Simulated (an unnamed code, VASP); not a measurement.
# The cost of calculations on Si18N23O

The system is a supercell of composition Si18N23O with a charge of +1 per cell.

Cell: 42 atoms, edges of 7.595, 7.595 and 8.707 Å, angles of 90°, 90° and 120°, 10.36 Å³ per atom. Single points with forces and stress, run with VASP 6.6.1. Settings: a 3×3×2 k mesh; no spin polarisation.

| Method | Basis | Largest force (eV/Å) | Wall time | Hardware | Notes |
| --- | --- | --- | --- | --- | --- |
| PBE | PAW (N, O, Si), 520 eV | 0.031 | 18 min | 1 MPI rank, AMD EPYC (Zen 5) |  |
| r²SCAN | PAW (N, O, Si), 580 eV | 0.077 | 4.1 min | 1 × NVIDIA H100 + 4 MPI ranks, AMD EPYC 7R13 (Zen 3) | also field gradients |

No cost ratio is given, since the runs differ in hardware and settings. The time of r²SCAN includes a first step with PBE, which took 2.0 min. A busy host probably lengthened the run of r²SCAN.

Another structure of this composition: 42 atoms, edges of 7.625, 7.625 and 8.731 Å, angles of 90°, 90° and 120°, 10.47 Å³ per atom. Single point with forces, populations and analysis of states, computed with the unnamed code. Settings: plane waves to 420 eV with PAW; a 1×1×1 shifted k mesh; no spin polarisation; symmetry off. HSE06 result: gap 6.22 eV, largest force 0.109 eV/Å.

The HSE06 run was launched with `dft run in.yaml --threads 7 --pin off --max-ram 13300MiB --runs-dir r --events-out ev --progress --plain`.

Times are wall-clock times, each measured once on a host shared with other jobs, which makes it rough. Other jobs may have used the GPU too. The unnamed code was a development build of December 2026. Gaps lie between the cell's highest filled and lowest empty level on the k mesh. The 1×1×1 mesh is coarse, and a denser one would cost more. The results hold for the settings shown, and need not be converged.
